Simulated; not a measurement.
How long does r²SCAN take for CH3GeN?

CH3GeN has 6 atoms, and is taken here with a charge of −1 and with spin multiplicity 2. A run at the r²SCAN-D4/def2-SVPD level (102 basis functions) took 3.6 s, on 2 threads of an Intel Xeon Platinum 8259CL (Cascade Lake). Every run below took under ten seconds.

Neighbour distances: Ge–C 1.92 Å, C–N 1.32 Å, N–H 1.03 Å, C–H 1.11 Å. No bond of normal length joins CH2GeN and H, which come within 1.90 Å. Single points, run with an electronic-structure code. Settings: unrestricted. Each one ran with 2 threads of an Intel Xeon Platinum 8259CL (Cascade Lake).

Method     Basis                      Energy (hartree)  Wall time  Notes
r²SCAN-D4  def2-SVPD (102 functions)  −2171.23654       3.6 s      no search from other starts
HF         STO-3G (31 functions)      −2144.36860       0.65 s

No ratio is drawn from the two times, since the runs differ in settings. The highest filled level lies above zero in at least one run, where the extra charge is then held only by the finite basis. ⟨S²⟩ of the unrestricted determinant reaches 1.05, against 0.75 for a pure spin state.

The r²SCAN-D4/def2-SVPD run was launched with:
    dft run input.yaml --threads 2 --pin off --max-ram 4350MiB --events-out events.jsonl --progress --plain --runs-dir runs

Times are wall-clock times, each measured once on a host shared with other jobs, which makes it rough. The program was a development build of December 2026, and later builds may differ in speed. Unless noted, its times include a search for a lower state from other starts. The results hold for the settings shown, and need not be converged.
